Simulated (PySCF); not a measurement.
# What PBE0 and B3LYP cost for C3H9N2Si2

C3H9N2Si2 (SMILES CC#C[SiH2][N-][SiH2]N) has 16 atoms, and is taken here with a charge of −1 and with spin multiplicity 1. A TDDFT calculation at the B3LYP/def2-SVPD level (220 basis functions) took 69 s in PySCF, on 1 thread of an Arm Neoverse N1. Every run below took under five minutes.

Neighbour distances include: Si–N 1.67 to 1.77 Å, Si–C 1.88 Å, C–C 1.20 to 1.46 Å, Si–H 1.49 to 1.50 Å. TDDFT calculation with polarisability, computed with PySCF 2.14.0 (with in-house routines). Settings: def2-SVPD (220 functions); density fitting. B3LYP (8 singlets and 3 triplets) took 69 s on 1 thread of an Arm Neoverse N1. Result: lowest singlet excitation 3.93 eV, HOMO–LUMO gap 4.39 eV.

The geometry is the same as above. NMR calculation with field gradients, run with PySCF 2.14.0 (with in-house routines). Settings: pcSseg-1 (178 functions); density fitting. PBE0 took 43 s on 1 thread of an Arm Neoverse N1. Result: mean C shielding 120.2 ppm, mean H shielding 28.77 ppm, HOMO–LUMO gap 5.84 eV.

Each time is the wall time of a single run on a shared host, where other jobs can slow it. The results hold for the settings shown, and need not be converged.
